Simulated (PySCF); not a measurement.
What ωB97X and PBE0 cost for C2H5BFS2

C2H5BFS2 (SMILES F[BH-]1SCCS1) has 11 atoms, and is taken here with a charge of −1 and with spin multiplicity 1. An NMR calculation at the PBE0/pcSseg-1 level (141 basis functions) finished in 9.3 s in PySCF, on 1 thread of an Arm Neoverse V2.

Neighbour distances include: C–S 1.82 Å, B–S 1.94 to 1.97 Å, B–F 1.42 Å, C–C 1.52 Å. NMR calculation, computed with PySCF 2.14.0 (with in-house routines). Settings: pcSseg-1 (141 functions); density fitting. PBE0 took 9.3 s on 1 thread of an Arm Neoverse V2. Result: mean C shielding 143.4 ppm, mean H shielding 28.67 ppm, HOMO–LUMO gap 6.52 eV.

The geometry is the same as above. Single point, run with PySCF 2.14.0 (with in-house routines). Settings: ma-def2-SVP (141 functions); density fitting; continuum solvent, dichloromethane. ωB97X-D3(BJ) took 5.5 s on 1 thread of an Arm Neoverse V2. Result: energy −1000.25803 hartree, HOMO–LUMO gap 9.92 eV.

Each time is the wall time of a single run on a host shared with other jobs, which makes it rough. The results hold for the settings shown, and need not be converged.
